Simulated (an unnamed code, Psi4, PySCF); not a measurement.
# Timings for CBrF3: PBE, CCSD(T) and more

CBrF3 (SMILES FC(F)(F)Br) has 5 atoms, and is taken here as neutral and with spin multiplicity 1. A run at the CCSD(T)/def2-SVP level (88 basis functions) took 30 s in the unnamed code, on 1 thread of an Arm Neoverse V2.

Neighbour distances: C–Br 1.93 Å, C–F 1.32 Å. Single points, run with the unnamed code. Settings: def2-SVP (88 functions). Each one ran with 1 thread of an Arm Neoverse V2.

| Method | Energy (hartree) | Correlation energy (hartree) | HOMO–LUMO gap (eV) | Wall time | Notes |
| --- | --- | --- | --- | --- | --- |
| BLYP | −2911.20494 | – | 5.93 | 5.4 s |  |
| PBE | −2910.51250 | – | 6.03 | 5.4 s |  |
| r²SCAN | −2911.06543 | – | 6.56 | 11 s |  |
| HF | −2908.00501 | – | 16.03 | 2.4 s |  |
| HSE06 | −2910.58836 | – | 7.72 | 8.1 s |  |
| PBE0 | −2910.59663 | – | 8.51 | 6.6 s |  |
| ωB97M-V | −2910.99337 | – | 13.13 | 71 s |  |
| PBE-QIDH | −2910.14051 | – | – | 11 s | 13 frozen orbitals |
| MP2 | −2908.91646 | −0.91145 | – | 3.0 s | 13 frozen orbitals |
| RPA@PBE | −2909.26347 | −1.30975 | – | 12 s | 13 frozen orbitals |
| CCSD(T) | −2908.94495 | −0.93994 | – | 30 s | 13 frozen orbitals |

At the same numerical settings on the same kind of machine, ωB97M-V took about 13 times as long as PBE, MP2 about 0.56 times and RPA@PBE about 2.2 times. A ratio under one can come from fewer iterations or a quieter host. No ratio to PBE is drawn for PBE-QIDH or CCSD(T), since the runs differ in settings. MP2 gives 97 % of the correlation energy of CCSD(T).

The geometry is the same as above. Single points, computed with Psi4 1.11. Settings: def2-SVP (88 functions).

| Method | Energy (hartree) | Correlation energy (hartree) | HOMO–LUMO gap (eV) | Dipole (D) | Hardware | Notes |
| --- | --- | --- | --- | --- | --- | --- |
| PBE | −2910.51250 | – | 6.03 | 0.15 | 1 thread, Intel Xeon 6975P-C (Granite Rapids) |  |
| r²SCAN | −2911.06541 | – | 6.56 | 0.20 | 1 thread, Intel Xeon 6975P-C (Granite Rapids) | also forces |
| HF | −2908.00501 | – | 16.03 | 0.72 | 1 thread, Intel Xeon Platinum 8375C (Ice Lake) | also forces |
| HSE06 | −2910.60718 | – | 7.70 | 0.35 | 1 thread, Intel Xeon 6975P-C (Granite Rapids) |  |
| B2PLYP | −2910.55794 | – | – | – | 1 thread, Intel Xeon 6975P-C (Granite Rapids) | 13 frozen orbitals; density fitting for correlation |
| MP2 | −2908.91646 | −0.91145 | – | – | 1 thread, Intel Xeon Platinum 8375C (Ice Lake) | 13 frozen orbitals |
| MP3 | −2908.91419 | −0.90918 | – | – | 1 thread, Intel Xeon 6975P-C (Granite Rapids) | 13 frozen orbitals |
| CCSD(T) | −2908.94495 | −0.93994 | – | – | 1 thread, Intel Xeon Platinum 8375C (Ice Lake) | 13 frozen orbitals |

MP2 gives 97 % of the correlation energy of CCSD(T).

Neighbour distances at the start: C–Br 1.96 Å, C–F 1.33 Å. Geometry optimisations, computed with the unnamed code.

| Method | Basis | Energy (hartree) | Dipole (D) | Wall time | Hardware | Notes |
| --- | --- | --- | --- | --- | --- | --- |
| PBE-D4 | def2-SVP (88 functions) | −2910.51700 | 0.14 | 2.2 s | 2 threads, AMD EPYC 9R45 (Zen 5) |  |
| r²SCAN-D4 | def2-TZVPP (172 functions) | −2911.78898 | 0.24 | 19 s | 4 threads, Arm Neoverse V2 |  |
| B3LYP-D4 | def2-TZVPP (172 functions) | −2911.97089 | 0.44 | 12 s | 4 threads, Arm Neoverse V2 |  |
| B2PLYP | def2-TZVPP (172 functions) | −2911.36941 | – | 78 s | 4 threads, Intel Xeon at 2.5 GHz (Skylake/Cascade Lake) | 13 frozen orbitals |

No ratio to PBE-D4/def2-SVP is drawn for r²SCAN-D4/def2-TZVPP, B3LYP-D4/def2-TZVPP or B2PLYP/def2-TZVPP, since the runs differ in hardware and settings.

Neighbour distances: C–Br 1.93 Å, C–F 1.32 Å. Single points with forces, run with PySCF 2.14.0. Each run used 1 thread of an Intel Xeon at 2.5 GHz (Skylake/Cascade Lake).

| Method | Basis | Energy (hartree) | Correlation energy (hartree) | HOMO–LUMO gap (eV) | Dipole (D) | Notes |
| --- | --- | --- | --- | --- | --- | --- |
| PBE | 6-31G* (88 functions) | −2910.76159 | – | 5.84 | 0.14 |  |
| r²SCAN | aug-cc-pVDZ (128 functions) | −2911.65224 | – | 6.32 | 0.24 |  |
| B3LYP | 6-31G* (88 functions) | −2911.48828 | – | 7.68 | 0.09 |  |
| MP2 | 6-31G (63 functions) | −2908.71897 | −0.62085 | – | – | 13 frozen orbitals |

With matching settings and hardware, B3LYP/6-31G* took about as long as PBE/6-31G*. No ratio to PBE/6-31G* is drawn for r²SCAN/aug-cc-pVDZ or MP2/6-31G, since the runs differ in settings.

The CCSD(T)/def2-SVP (unnamed code) run was launched with `dft run job.yaml --threads 1 --pin off --max-ram 3480MiB --events-out events.jsonl --progress --plain --runs-dir runs`.

Each time is the wall time of a single run on a shared host, where other jobs can slow it. The unnamed code was a development build of December 2026, and later builds may differ in speed. Unless noted, its times include a search for a lower state from other starts. The results hold for the settings shown, and need not be converged.
